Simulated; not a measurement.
How long does r²SCAN take for C5H4F4?

C5H4F4 (SMILES FC1C=C1CC(F)(F)F) has 13 atoms, and is taken here as neutral and with spin multiplicity 1. A run at the r²SCAN-D4/def2-SVP level (146 basis functions) needed 1.7 s, on 4 threads of an Arm Neoverse V2.

Neighbour distances: C–F 1.34 to 1.38 Å, C–C 1.31 to 1.52 Å, C–H 1.06 to 1.09 Å. Single points, run with an electronic-structure code. Each one ran with 4 threads of an Arm Neoverse V2.

Method     Basis                     Energy (hartree)  Wall time  Notes
r²SCAN-D4  def2-SVP (146 functions)  −591.51085        1.7 s      no search from other starts
HF         STO-3G (49 functions)     −581.40570        0.16 s

No ratio is drawn from the two times, since the runs differ in settings.

The r²SCAN-D4/def2-SVP run was launched with:
    dft run input.yaml --threads 4 --pin off --max-ram 7830MiB --events-out events.jsonl --progress --plain --runs-dir runs

Times are wall-clock times, each measured once on a host shared with other jobs, which makes it rough. The times of the program are those of a development build of December 2026. Unless noted, its times include a search for a lower state from other starts. Results belong to these settings; their convergence is not shown here.
